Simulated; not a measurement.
# Timings for CH6BFN: r²SCAN, CCSD(T) and more

CH6BFN (SMILES [CH2][NH2+][BH2-]F) has 10 atoms, and is taken here as neutral and with spin multiplicity 2. A run at the CCSD(T)/def2-SVP level (86 basis functions) finished in 11 s, on 2 threads of an Arm Neoverse V2.

Neighbour distances include: B–F 1.38 Å, C–N 1.42 Å, B–N 1.74 Å, N–H 1.02 Å. Single points, run with an electronic-structure code. Settings: unrestricted. Each run used 2 threads of an Arm Neoverse V2.

| Method | Basis | Energy (hartree) | Correlation energy (hartree) | Dipole (D) | Wall time | Notes |
| --- | --- | --- | --- | --- | --- | --- |
| PBE0 | def2-TZVPD (205 functions) | −220.99413 | – | 4.56 | 5.7 s | also forces |
| MP2 | def2-TZVPP (208 functions) | −220.76648 | −0.73661 | – | 3.3 s | 4 frozen orbitals |
| CCSD(T) | def2-SVP (86 functions) | −220.40624 | −0.63734 | – | 11 s | 4 frozen orbitals |

No ratio to PBE0/def2-TZVPD is drawn for MP2/def2-TZVPP or CCSD(T)/def2-SVP, since the runs differ in settings.

Another geometry was used too. Neighbour distances include: B–F 1.38 Å, C–N 1.40 Å, B–N 1.76 Å, N–H 1.02 Å. Single point, computed with an electronic-structure code. Settings: def2-SVP (86 functions); unrestricted; no search from other starts. r²SCAN-D4 took 1.7 s on 2 threads of an Arm Neoverse V2. Result: energy −220.86118 hartree.

The CCSD(T)/def2-SVP run was launched with `dft run input.yaml --threads 2 --pin off --max-ram 4350MiB --events-out events.jsonl --progress --plain --runs-dir runs`.

Times are wall-clock times, each measured once on a host shared with other jobs, which makes it rough. The times of the program are those of a development build of December 2026. Unless noted, its times include a search for a lower state from other starts. The results hold for the settings shown, and need not be converged.
